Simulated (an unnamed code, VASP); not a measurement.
# Si19N23 at 3 levels of theory: results, times and hardware

The system is a supercell of composition Si19N23 with a charge of −1 per cell.

Cell: 42 atoms, edges of 7.595, 7.595 and 8.707 Å, angles of 90°, 90° and 120°, 10.36 Å³ per atom. Single points with forces and stress, computed with VASP 6.6.1. Settings: a 3×3×2 k mesh; no spin polarisation. Each one ran with 1 MPI rank on an AMD EPYC (Zen 5).

| Method | Basis | Largest force (eV/Å) | Wall time | Notes |
| --- | --- | --- | --- | --- |
| PBE | PAW (N, Si), 520 eV | 0.017 | 15 min | also fields on a grid |
| r²SCAN | PAW (N, Si), 580 eV | 0.303 | 47 min | also field gradients |

No ratio is drawn from the two times, since the runs differ in settings. The time of r²SCAN includes a first step with PBE, which took 14 min.

Another structure of this composition: 42 atoms, edges of 7.625, 7.625 and 8.731 Å, angles of 90°, 90° and 120°, 10.47 Å³ per atom. Single point with forces, populations and analysis of states, run with the unnamed code. Settings: plane waves to 420 eV with PAW; a 1×1×1 shifted k mesh; no spin polarisation; symmetry off; HSE06 on 7 threads of an Arm Neoverse V2. Result: gap 4.15 eV, largest force 0.210 eV/Å.

The HSE06 run was launched with `dft run in.yaml --threads 7 --pin off --max-ram 13300MiB --runs-dir r --events-out ev --progress --plain`.

Each time is the wall time of a single run on a shared host, where other jobs can slow it. Gaps lie between the cell's highest filled and lowest empty level on the k mesh. The 1×1×1 mesh is coarse, and a denser one would cost more. The results hold for the settings shown, and need not be converged.
